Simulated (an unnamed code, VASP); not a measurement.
# Be3Zn9Te3Se9: results and run times by method

The system is an interface cell of composition Be3Zn9Te3Se9. A run at the HSE06 level (24 atoms, 4×4×1 k mesh) finished in 19 s in the unnamed code, on one NVIDIA GB200 GPU and 8 threads of an Arm Neoverse V2.

Cell: 24 atoms, edges of 3.983, 3.983 and 39.009 Å, angles of 90°, 90° and 120°. Single points with forces, populations and analysis of states, run with the unnamed code. Settings: a 4×4×1 k mesh; no spin polarisation. Each run used one NVIDIA GB200 GPU and 8 threads of an Arm Neoverse V2.

| Method | Basis | Gap (eV) | Largest force (eV/Å) | Wall time |
| --- | --- | --- | --- | --- |
| r²SCAN | PAW, 500 eV | 1.11 | 0.044 | 3.9 s |
| HSE06 | PAW, 420 eV | 1.55 | 0.176 | 19 s |

No ratio is drawn from the two times, since the runs differ in settings.

The cell is the same as above. Single points with forces and stress, run with VASP 6.6.1. Settings: no spin polarisation.

| Method | Basis | k mesh | Gap (eV) | Largest force (eV/Å) | Hardware |
| --- | --- | --- | --- | --- | --- |
| PBEsol | PAW (Be, Se, Te, Zn), 520 eV | 6×6×1 | 0.53 | 0.010 | 1 MPI rank, AMD EPYC (Zen 5) |
| r²SCAN | PAW (Be, Se, Te, Zn), 580 eV | 4×4×1 | 1.10 | 0.037 | 1 MPI rank, Intel Xeon |

The HSE06 run was launched with `dft run in.yaml --threads 8 --pin off --max-ram 118750MiB --runs-dir r --events-out ev --progress --plain --backend cuda --devices 0, --max-vram 170GiB`.

Times are wall-clock times, each measured once on a shared host, where other jobs can slow it. Other jobs may have used the GPU too. The times of the unnamed code are those of a development build of December 2026. Gaps lie between the cell's highest filled and lowest empty level on the k mesh. Results belong to these settings; their convergence is not shown here.
